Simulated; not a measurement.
# What PBE and PBE0 cost for C30H18O

C30H18O has 49 atoms, and is taken here with a charge of +1 and with spin multiplicity 2. A run at the PBE0-D4/def2-TZVP level (1069 basis functions) finished in 23 s, on one NVIDIA H100 GPU and 2 threads of an AMD EPYC 7R13 (Zen 3). Every run below took under a minute.

Neighbour distances: C–O 1.36 Å, C–C 1.38 to 1.46 Å, O–H 0.98 Å, C–H 1.10 Å. Single points, computed with an electronic-structure code. Settings: def2-TZVP (1069 functions); unrestricted; no search from other starts; density fitting. Hardware for each run: one NVIDIA H100 GPU and 2 threads of an AMD EPYC 7R13 (Zen 3).

| Method | Energy (hartree) | Wall time | Notes |
| --- | --- | --- | --- |
| PBE-D4 | −1228.03973 | 21 s | started from an earlier run |
| BHLYP-D4 | −1228.82757 | 42 s | started from an earlier run |
| PBE0-D4 | −1228.11270 | 23 s |  |

No ratio to PBE-D4 is drawn for BHLYP-D4 or PBE0-D4, because of different settings or a start from an earlier run.

The PBE0-D4 run was launched with `dft run in.yaml --threads 2 --pin off --events-out ev --progress --plain --max-ram 32768MiB --backend cuda --devices 0, --max-vram 18GiB`.

Times are wall-clock times, each measured once on a shared host, where other jobs can slow it. Other jobs may have used the GPU too. The program was a development build of December 2026, and later builds may differ in speed. Results belong to these settings; their convergence is not shown here.
